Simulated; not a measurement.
How long does CCSD(T) take for CH4SSe?

CH4SSe has 7 atoms, and is taken here as neutral and with spin multiplicity 1. A run at the CCSD(T)/def2-TZVPP level (177 basis functions) took 61 s, on 2 threads of an Arm Neoverse V1.

Neighbour distances: Se–S 2.09 Å, C–Se 1.95 Å, Se–H 1.50 Å, C–H 1.09 Å. Single points, computed with an electronic-structure code. Settings: def2-TZVPP (177 functions). Each run used 2 threads of an Arm Neoverse V1.

Method     Energy (hartree)  Correlation energy (hartree)  HOMO–LUMO gap (eV)  Wall time  Notes
PBE-D4     −2839.67415       –                             –                   2.1 s
r²SCAN-D4  −2840.19230       –                             –                   5.5 s
B3LYP-D4   −2840.32006       –                             –                   3.4 s
PBE0-D4    −2839.78658       –                             5.34                3.3 s
ωB97M-V    −2840.06518       –                             –                   11 s
CCSD(T)    −2838.25669       −0.69718                      –                   61 s       15 frozen orbitals

With matching settings and hardware, r²SCAN-D4 took about 2.6 times as long as PBE-D4, ωB97M-V about 5.0 times and CCSD(T) about 29 times.

The CCSD(T) run was launched with:
    dft run in.yaml --threads 2 --pin off --events-out ev --progress --plain --max-ram 4352MiB

Times are wall-clock times, each measured once on a shared host, where other jobs can slow it. The program was a development build of December 2026, and later builds may differ in speed. Unless noted, its times include a search for a lower state from other starts. The results hold for the settings shown, and need not be converged.
